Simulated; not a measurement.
# What PBE and CCSD(T) cost for MgSiH3

MgSiH3 (SMILES [MgH][SiH2+]) has 5 atoms, and is taken here with a charge of +1 and with spin multiplicity 1. A run at the CCSD(T)/def2-TZVPP level (116 basis functions) needed 5.5 s, on 2 threads of an Arm Neoverse V1. Every run below took under ten seconds.

Neighbour distances: Mg–Si 2.74 Å, Si–H 1.49 Å, Mg–H 1.67 Å. Single points, computed with an electronic-structure code. Settings: def2-TZVPP (116 functions). Each run used 2 threads of an Arm Neoverse V1.

| Method | Energy (hartree) | Correlation energy (hartree) | HOMO–LUMO gap (eV) | Wall time | Notes |
| --- | --- | --- | --- | --- | --- |
| PBE-D4 | −490.76202 | – | – | 1.5 s |  |
| r²SCAN-D4 | −490.98089 | – | – | 2.2 s |  |
| B3LYP-D4 | −491.09527 | – | – | 1.4 s |  |
| PBE0-D4 | −490.81114 | – | 3.12 | 0.90 s |  |
| ωB97M-V | −491.00096 | – | – | 4.0 s |  |
| CCSD(T) | −490.33576 | −0.33994 | – | 5.5 s | 6 frozen orbitals |

At the same numerical settings on the same kind of machine, r²SCAN-D4 took about 1.4 times as long as PBE-D4, ωB97M-V about 2.6 times and CCSD(T) about 3.6 times. No ratio to PBE-D4 is drawn for PBE0-D4, because of a very short run.

The CCSD(T) run was launched with `dft run in.yaml --threads 2 --pin off --events-out ev --progress --plain --max-ram 4352MiB`.

Times are wall-clock times, each measured once on a host shared with other jobs, which makes it rough. The times of the program are those of a development build of December 2026. Unless noted, its times include a search for a lower state from other starts. The results hold for the settings shown, and need not be converged.
